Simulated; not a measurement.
Timings for C3H8O4S: HF and r²SCAN

C3H8O4S (SMILES COCS(=O)(=O)OC) has 16 atoms, and is taken here as neutral and with spin multiplicity 1. A run at the r²SCAN-D4/def2-SVP level (156 basis functions) finished in 2.5 s, on 4 threads of an Arm Neoverse V1. Every run below took under ten seconds.

Neighbour distances: S–O 1.43 to 1.62 Å, C–S 1.84 Å, C–O 1.37 to 1.42 Å, C–H 1.09 to 1.10 Å. Single points, computed with an electronic-structure code. Hardware for each run: 4 threads of an Arm Neoverse V1.

Method     Basis                     Energy (hartree)  Wall time  Notes
r²SCAN-D4  def2-SVP (156 functions)  −817.43661        2.5 s      no search from other starts
HF         STO-3G (52 functions)     −804.99967        0.24 s

No ratio is drawn from the two times, since the runs differ in settings.

The r²SCAN-D4/def2-SVP run was launched with:
    dft run input.yaml --threads 4 --pin off --max-ram 7830MiB --events-out events.jsonl --progress --plain --runs-dir runs

Times are wall-clock times, each measured once on a host shared with other jobs, which makes it rough. The times of the program are those of a development build of December 2026. Unless noted, its times include a search for a lower state from other starts. Results belong to these settings; their convergence is not shown here.
